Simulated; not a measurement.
# YbHgSn at 3 levels of theory: results, times and hardware

The system is a crystal of composition YbHgSn. A relaxation of cell and atoms at the r²SCAN level (6 atoms, 9×9×4 k mesh) finished in 82 s, on 8 threads of an Arm Neoverse V1.

Starting cell: 6 atoms, space group P6_3mc, edges of 4.889, 4.889 and 7.732 Å, angles of 90°, 90° and 120°, 26.68 Å³ per atom. Relaxations of cell and atoms, computed with an electronic-structure code. Settings: a 9×9×4 k mesh; no spin polarisation. Each one ran with 8 threads of an Arm Neoverse V1.
- PBE (plane waves to 420 eV with PAW; also fields on a grid): 30 s; relaxed volume 26.59 Å³/atom, no gap
- PBEsol (plane waves to 420 eV with PAW; also fields on a grid): 42 s; relaxed volume 24.82 Å³/atom, no gap
- r²SCAN (plane waves to 500 eV with PAW): 82 s; relaxed volume 25.74 Å³/atom, no gap

No ratio to PBE is drawn for r²SCAN, since the runs differ in settings.

The r²SCAN run was launched with `dft run input.yaml --threads 8 --pin off --max-ram 14336MiB --backend cpu --events-out ev --progress --plain --runs-dir out`.

Times are wall-clock times, each measured once on a host shared with other jobs, which makes it rough. The times of the program are those of a development build of December 2026. The results hold for the settings shown, and need not be converged.
